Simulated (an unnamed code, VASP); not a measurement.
The cost of calculations on Ta3Sn

The system is a crystal of composition Ta3Sn. A run at the r²SCAN+U level (4 atoms, 8×8×8 k mesh) needed 3.2 min in VASP, with 1 MPI rank on an Intel Xeon Platinum 8375C (Ice Lake).

Starting cell: 4 atoms, space group Pm-3m, edges of 4.230 Å, angles of 90°, 18.92 Å³ per atom. Relaxation of cell and atoms, computed with the unnamed code. Settings: plane waves to 420 eV with PAW; a 12×12×12 k mesh; no spin polarisation; PBE. Result: relaxed volume 18.87 Å³/atom, no gap.

Another cell: 4 atoms, space group Pm-3m, edges of 4.250 Å, angles of 90°, 19.19 Å³ per atom. Single point, run with VASP 6.6.1. Settings: plane waves to 550 eV with PAW (Sn_d, Ta_pv); an 8×8×8 k mesh; no spin polarisation. r²SCAN+U (U = 3.17 eV on Ta) took 3.2 min with 1 MPI rank on an Intel Xeon Platinum 8375C (Ice Lake). Result: no gap, pressure 1.9 GPa.

The time of r²SCAN+U includes a first step with PBE, which took 52 s.

Each step of the r²SCAN+U run was launched with:
    mpirun -np 1 vasp_std > vasp.out

Times are wall-clock times, each measured once on a shared host, where other jobs can slow it. The results hold for the settings shown, and need not be converged.
